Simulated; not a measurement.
What PBEsol and B97 cost for CHGaO2

CHGaO2 has 5 atoms, and is taken here with a charge of −1 and with spin multiplicity 2. A run at the B97/cc-pVTZ level (147 basis functions) needed 30 s, on 2 threads of an Arm Neoverse V1. Every run below took under a minute.

Neighbour distances: C–O 1.15 to 1.16 Å, Ga–H 1.68 Å. No bond of normal length joins CO2 and GaH, which come within 2.94 Å. Single point with forces, computed with an electronic-structure code. Settings: cc-pVTZ (147 functions); restricted open-shell. B97 took 30 s on 2 threads of an Arm Neoverse V1. Result: energy −2113.94847 hartree.

Another geometry was used too. Neighbour distances: C–O 0.86 to 1.25 Å. No bond of normal length joins CO2, Ga and H, which come within 1.93 Å. The geometry need not be a minimum. Single point, computed with an electronic-structure code. Settings: cc-pVDZ (74 functions); unrestricted. PBEsol-D3(BJ) took 8.5 s on 2 threads of an Arm Neoverse V1. Result: energy −2110.96952 hartree.

The B97/cc-pVTZ run was launched with:
    dft run in.yaml --threads 2 --pin off --events-out ev --progress --plain --max-ram 4352MiB

Each time is the wall time of a single run on a host shared with other jobs, which makes it rough. The times of the program are those of a development build of December 2026. Unless noted, its times include a search for a lower state from other starts. Results belong to these settings; their convergence is not shown here.
